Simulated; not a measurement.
# C10H14Cl2FeO4: results and run times by method

C10H14Cl2FeO4 has 31 atoms, and is taken here with a charge of −1 and with spin multiplicity 6, which need not be its ground state. A run at the MP2/def2-SVP level (333 basis functions) took 39 s, on 8 threads of an Arm Neoverse V2, building on an earlier run.

Neighbour distances include: Fe–Cl 2.34 Å, Fe–O 2.08 Å, C–O 1.27 Å, C–C 1.42 to 1.52 Å. Single points, run with an electronic-structure code. Settings: unrestricted; no search from other starts; started from an earlier run. Hardware for each run: 8 threads of an Arm Neoverse V2.

| Method | Basis | Energy (hartree) | Correlation energy (hartree) | Wall time | Notes |
| --- | --- | --- | --- | --- | --- |
| LDA | def2-TZVP (637 functions) | −2863.93692 | – | 11 s | density fitting |
| PBE-D4 | def2-TZVP (637 functions) | −2873.68710 | – | 24 s | density fitting; also forces |
| r²SCAN-D4 | def2-TZVP (637 functions) | −2874.66548 | – | 39 s | density fitting; also forces |
| HF | 6-31G (207 functions) | −2867.52616 | – | 10 s |  |
| B3LYP-D4 | 6-31G (207 functions) | −2874.51620 | – | 13 s |  |
| PBE0-D4 | def2-TZVP (637 functions) | −2873.78931 | – | 72 s | density fitting |
| MP2 | def2-SVP (333 functions) | −2869.62867 | −2.60487 | 39 s | 29 frozen orbitals |

No ratio to PBE-D4/def2-TZVP is drawn for the higher levels, because of different settings or a start from an earlier run.

The MP2/def2-SVP run was launched with `dft run in.yaml --threads 8 --pin off --events-out ev --progress --plain --max-ram 19148MiB`.

Each time is the wall time of a single run on a shared host, where other jobs can slow it. The program was a development build of December 2026, and later builds may differ in speed. The results hold for the settings shown, and need not be converged.
